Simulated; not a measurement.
# AlBNH6 at 3 levels of theory: results, times and hardware

AlBNH6 (SMILES N[BH][AlH3-]) has 9 atoms, and is taken here with a charge of −1 and with spin multiplicity 1. A run at the CCSD(T)/def2-SVPD level (112 basis functions) finished in 5.1 s, on 2 threads of an Arm Neoverse V2.

Neighbour distances include: Al–B 2.18 Å, B–N 1.42 Å, Al–H 1.65 to 1.66 Å, N–H 1.01 to 1.02 Å. Single points, run with an electronic-structure code. Each run used 2 threads of an Arm Neoverse V2.
- MP2 (def2-TZVPPD, 224 functions; 7 frozen orbitals): 2.8 s; energy −325.04115 hartree, correlation energy −0.43877 hartree
- CCSD(T) (def2-SVPD, 112 functions; 7 frozen orbitals): 5.1 s; energy −324.86561 hartree, correlation energy −0.43501 hartree

No cost ratio is given, since the runs differ in settings.

Another geometry was used too. Neighbour distances include: Al–B 2.13 Å, B–N 1.40 Å, Al–H 1.65 to 1.68 Å, N–H 1.01 Å. Single point, run with an electronic-structure code. Settings: def2-SVPD (112 functions); no search from other starts. r²SCAN-D4 took 1.4 s on 2 threads of an Arm Neoverse V2. Result: energy −325.46295 hartree.

The CCSD(T)/def2-SVPD run was launched with `dft run input.yaml --threads 2 --pin off --max-ram 4350MiB --events-out events.jsonl --progress --plain --runs-dir runs`.

Each time is the wall time of a single run on a host shared with other jobs, which makes it rough. The times of the program are those of a development build of December 2026. Unless noted, its times include a search for a lower state from other starts. The results hold for the settings shown, and need not be converged.
